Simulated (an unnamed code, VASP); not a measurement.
# HgH2 at 2 levels of theory: results, times and hardware

The system is a crystal of composition HgH2. A relaxation of cell and atoms at the r²SCAN+rVV10 level (6 atoms, 4×4×8 k mesh) needed 20 min in VASP, with 1 MPI rank on an Intel Xeon Platinum 8488C (Sapphire Rapids).

Starting cell: 6 atoms, space group P4_2/mnm, edges of 5.125, 5.125 and 3.344 Å, angles of 90°, 14.64 Å³ per atom. Relaxation of cell and atoms, run with VASP 6.6.1. Settings: plane waves to 600 eV with PAW (H, Hg); a 4×4×8 k mesh; no spin polarisation. r²SCAN+rVV10 took 20 min with 1 MPI rank on an Intel Xeon Platinum 8488C (Sapphire Rapids). Result: relaxed volume 15.31 Å³/atom, gap 2.48 eV.

The time of r²SCAN+rVV10 includes a first step with PBE, which took 24 s.

Starting cell: 6 atoms, space group P4_2/mnm, edges of 4.019, 4.019 and 2.652 Å, angles of 90°, 7.14 Å³ per atom. Relaxation of cell and atoms, computed with the unnamed code. Further output: fields on a grid. Settings: plane waves to 420 eV with PAW; a 6×6×8 k mesh; no spin polarisation; PBEsol. Result: relaxed volume 14.64 Å³/atom, gap 1.72 eV.

Each step of the r²SCAN+rVV10 run was launched with `mpirun -np 1 vasp_std > vasp.out`.

Times are wall-clock times, each measured once on a host shared with other jobs, which makes it rough. The unnamed code was a development build of December 2026. Gaps are read on the k mesh, which can miss the band edges. The results hold for the settings shown, and need not be converged.
